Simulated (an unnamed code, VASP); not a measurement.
# KNi2O3 at 2 levels of theory: results, times and hardware

The system is a crystal of composition KNi2O3. A run at the r²SCAN level (6 atoms, 12×12×4 k mesh) took 71 s in the unnamed code, on 1 thread of an Arm Neoverse V1, building on an earlier run.

Starting cell: 6 atoms, space group P-3m1, edges of 3.093, 3.093 and 7.931 Å, angles of 90°, 90° and 120°, 10.95 Å³ per atom. Relaxation of cell and atoms, run with VASP 6.6.1. Further output: populations. Settings: plane waves to 600 eV with PAW (K_sv, Ni, O); a 6×6×4 k mesh; spin-polarised; PBE-D3(BJ)+U (U = 6.2 eV on Ni), with 1 MPI rank on an Intel Xeon Platinum 8488C (Sapphire Rapids). Result: relaxed volume 10.89 Å³/atom, no gap, net moment 3.00 μB.

Another cell: 6 atoms, space group P-3m1, edges of 3.252, 3.252 and 8.302 Å, angles of 90°, 90° and 120°, 12.68 Å³ per atom. Single point with forces, stress, bands on a path, DOS, Bader charges, populations and fields on a grid, run with the unnamed code. Settings: plane waves to 500 eV with PAW; a 12×12×4 k mesh; no spin polarisation; started from an earlier run. r²SCAN took 71 s on 1 thread of an Arm Neoverse V1. Result: no gap, pressure −15.2 GPa, largest force 5.676 eV/Å.

The forces show that the atoms are well away from equilibrium.

The r²SCAN run was launched with `dft run input.yaml --threads 1 --pin off --max-ram 2560MiB --backend cpu --events-out ev --progress --plain --runs-dir out`.

Each time is the wall time of a single run on a host shared with other jobs, which makes it rough. The times of the unnamed code are those of a development build of December 2026. Results belong to these settings; their convergence is not shown here.
